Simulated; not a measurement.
# The cost of calculations on CH5GeNO

CH5GeNO (SMILES [NH2][GeH]1[CH2][O]1) has 9 atoms, and is taken here as neutral and with spin multiplicity 1. A run at the CCSD(T)/def2-TZVPP level (211 basis functions) needed 1.7 min, on 4 threads of an Arm Neoverse V1. Every run below took under five minutes.

Neighbour distances include: Ge–O 1.83 Å, Ge–N 1.81 Å, Ge–C 1.88 Å, C–O 1.44 Å. Single points, computed with an electronic-structure code. Each one ran with 4 threads of an Arm Neoverse V1.

| Method | Basis | Energy (hartree) | Correlation energy (hartree) | HOMO–LUMO gap (eV) | Dipole (D) | Wall time | Notes |
| --- | --- | --- | --- | --- | --- | --- | --- |
| BLYP-D4 | def2-TZVPP (211 functions) | −2248.15568 | – | 4.64 | – | 1.8 s |  |
| revPBE-D4 | def2-TZVPP (211 functions) | −2247.94392 | – | 4.76 | – | 1.6 s |  |
| B97M-V | def2-TZVPP (211 functions) | −2247.71732 | – | 5.22 | – | 8.0 s |  |
| r²SCAN-D4 | def2-TZVPP (211 functions) | −2248.03920 | – | 5.26 | 1.82 | 3.8 s | also forces |
| BHLYP-D4 | def2-TZVPP (211 functions) | −2248.02162 | – | 8.89 | – | 2.4 s |  |
| HSE06-D4 | def2-TZVPP (211 functions) | −2247.67901 | – | 6.13 | – | 2.6 s |  |
| PBE0-D4 | def2-TZVPP (211 functions) | −2247.68718 | – | 6.90 | – | 2.3 s |  |
| B2PLYP | def2-TZVPP (211 functions) | −2247.64089 | – | – | – | 4.2 s | 12 frozen orbitals |
| MP2 | def2-QZVPP (410 functions) | −2246.72930 | −1.18772 | – | – | 17 s | 12 frozen orbitals |
| RPA@PBE | def2-TZVPP (211 functions) | −2246.79938 | −1.37272 | – | – | 4.1 s | 12 frozen orbitals |
| CCSD(T) | def2-TZVPP (211 functions) | −2246.42140 | −0.93043 | – | – | 1.7 min | 12 frozen orbitals |

On like hardware and at like settings, B2PLYP/def2-TZVPP took about 2.3 times as long as BLYP-D4/def2-TZVPP, RPA@PBE/def2-TZVPP about 2.3 times and CCSD(T)/def2-TZVPP about 57 times. No ratio to BLYP-D4/def2-TZVPP is drawn for r²SCAN-D4/def2-TZVPP or MP2/def2-QZVPP, since the runs differ in settings.

The CCSD(T)/def2-TZVPP run was launched with `dft run in.yaml --threads 4 --pin off --events-out ev --progress --plain --max-ram 10444MiB`.

Each time is the wall time of a single run on a host shared with other jobs, which makes it rough. The times of the program are those of a development build of December 2026. Unless noted, its times include a search for a lower state from other starts. The results hold for the settings shown, and need not be converged.
